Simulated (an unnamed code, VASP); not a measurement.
How long does r²SCAN take for RbBH4?

The system is a periodic cell of composition RbBH4. A relaxation of cell and atoms at the r²SCAN+rVV10 level (6 atoms, 6×6×6 k mesh) needed 40 s in the unnamed code, on 2 threads of an Intel Xeon Platinum 8488C (Sapphire Rapids).

Starting cell: 6 atoms, edges of 5.100 Å, angles of 120.4°, 120.4° and 89.4°, 15.54 Å³ per atom. Relaxation of cell and atoms, computed with the unnamed code. Further output: fields on a grid. Settings: plane waves to 500 eV with PAW; a 6×6×6 k mesh; no spin polarisation. r²SCAN+rVV10 took 40 s on 2 threads of an Intel Xeon Platinum 8488C (Sapphire Rapids). Result: relaxed volume 15.65 Å³/atom, gap 6.24 eV.

Starting cell: 6 atoms, space group P1, edges of 5.133, 5.102 and 5.088 Å, angles of 120.3°, 120.3° and 88.9°, 15.70 Å³ per atom. Relaxation of cell and atoms, computed with VASP 6.6.1. Settings: plane waves to 500 eV with PAW (B, H, Rb_sv); a 6×6×6 k mesh; no spin polarisation; PBEsol. Result: relaxed volume 15.42 Å³/atom, gap 5.81 eV.

The r²SCAN+rVV10 run was launched with:
    dft run input.yaml --threads 2 --pin off --max-ram 2211MiB --backend cpu --events-out ev --progress --plain --runs-dir out

Each time is the wall time of a single run on a shared host, where other jobs can slow it. The unnamed code was a development build of December 2026, and later builds may differ in speed. Gaps are read on the k mesh, which can miss the band edges. The results hold for the settings shown, and need not be converged.
